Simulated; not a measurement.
# The cost of calculations on LiGe

LiGe has 2 atoms, and is taken here with a charge of +1 and with spin multiplicity 3, which need not be its ground state. A run at the full CI/aug-cc-pVDZ level (59 basis functions) needed 6.0 s, on 1 thread of an Arm Neoverse V2. Every run below took under a minute.

Neighbour distances: Li–Ge 2.50 Å. Single points, run with an electronic-structure code. Settings: aug-cc-pVDZ (59 functions). Each one ran with 1 thread of an Arm Neoverse V2.

| Method | Energy (hartree) | Correlation energy (hartree) | Wall time | Notes |
| --- | --- | --- | --- | --- |
| PBE | −2083.85533 | – | 5.5 s | unrestricted |
| revPBE | −2084.03814 | – | 6.0 s | unrestricted |
| r²SCAN | −2084.17736 | – | 15 s | unrestricted; also forces |
| HF | −2082.55012 | – | 1.1 s | unrestricted |
| B3LYP | −2084.24829 | – | 4.0 s | unrestricted |
| ωB97M-V | −2084.07873 | – | 17 s | unrestricted; also forces |
| ωB97X-V | −2083.99294 | – | 11 s | unrestricted |
| B2PLYP | −2083.77025 | – | 3.8 s | 15 frozen orbitals; unrestricted |
| MP2 | −2082.59073 | −0.04428 | 6.0 s | 15 frozen orbitals; restricted open-shell; also forces |
| RPA@PBE | −2082.64009 | −0.10391 | 7.5 s | 15 frozen orbitals; unrestricted |
| CCSD(T) | −2082.60810 | −0.05798 | 5.5 s | 15 frozen orbitals; unrestricted; also forces |
| CCSDT(Q) | −2082.60848 | −0.05836 | 12 s | 15 frozen orbitals; unrestricted |
| full CI | −2082.60814 | – | 6.0 s | 15 frozen orbitals; restricted open-shell |

No ratio to PBE is drawn for the higher levels, because of different settings or searches for a lower state. CCSDT(Q) lies 0.38 millihartree below CCSD(T).

The full CI run was launched with `dft run in.yaml --threads 1 --pin off --events-out ev --progress --plain --max-ram 2393MiB`.

Each time is the wall time of a single run on a host shared with other jobs, which makes it rough. The program was a development build of December 2026, and later builds may differ in speed. Unless noted, its times include a search for a lower state from other starts. The results hold for the settings shown, and need not be converged.
